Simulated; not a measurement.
# What BLYP and CCSD(T) cost for CH4BNO

CH4BNO (SMILES BOC=N) has 8 atoms, and is taken here as neutral and with spin multiplicity 1. A run at the CCSD(T)/def2-TZVPP level (180 basis functions) needed 41 s, on 2 threads of an Arm Neoverse V1. Every run below took under a minute.

Neighbour distances include: C–O 1.36 Å, B–O 1.36 Å, C–N 1.25 Å, N–H 1.02 Å. Single points, computed with an electronic-structure code. Each one ran with 2 threads of an Arm Neoverse V1.

| Method | Basis | Energy (hartree) | Correlation energy (hartree) | HOMO–LUMO gap (eV) | Dipole (D) | Wall time | Notes |
| --- | --- | --- | --- | --- | --- | --- | --- |
| BLYP-D4 | def2-TZVPP (180 functions) | −195.37973 | – | 4.97 | – | 1.6 s |  |
| revPBE-D4 | def2-TZVPP (180 functions) | −195.37822 | – | 4.99 | – | 1.6 s |  |
| B97M-V | def2-TZVPP (180 functions) | −195.40066 | – | 5.76 | – | 8.0 s |  |
| r²SCAN-D4 | def2-TZVPP (180 functions) | −195.31326 | – | 5.61 | 2.14 | 3.9 s | also forces |
| HSE06-D4 | def2-TZVPP (180 functions) | −195.18505 | – | 6.77 | – | 2.4 s |  |
| PBE0-D4 | def2-TZVPP (180 functions) | −195.19555 | – | 7.56 | – | 2.0 s |  |
| ωB97X-V | def2-TZVPP (180 functions) | −195.36180 | – | 12.32 | – | 6.5 s |  |
| B2PLYP | def2-TZVPP (180 functions) | −195.27352 | – | – | – | 4.0 s | 4 frozen orbitals |
| MP2 | def2-QZVPP (348 functions) | −195.04000 | −0.74214 | – | – | 14 s | 4 frozen orbitals |
| RPA@PBE | def2-TZVPP (180 functions) | −195.36232 | −1.11871 | – | – | 3.7 s | 4 frozen orbitals |
| CCSD(T) | def2-TZVPP (180 functions) | −195.03469 | −0.74622 | – | – | 41 s | 4 frozen orbitals |

At the same numerical settings on the same kind of machine, B2PLYP/def2-TZVPP took about 2.6 times as long as BLYP-D4/def2-TZVPP, RPA@PBE/def2-TZVPP about 2.4 times and CCSD(T)/def2-TZVPP about 26 times. No ratio to BLYP-D4/def2-TZVPP is drawn for r²SCAN-D4/def2-TZVPP or MP2/def2-QZVPP, since the runs differ in settings.

The CCSD(T)/def2-TZVPP run was launched with `dft run in.yaml --threads 2 --pin off --events-out ev --progress --plain --max-ram 4352MiB`.

Each time is the wall time of a single run on a host shared with other jobs, which makes it rough. The program was a development build of December 2026, and later builds may differ in speed. Unless noted, its times include a search for a lower state from other starts. Results belong to these settings; their convergence is not shown here.
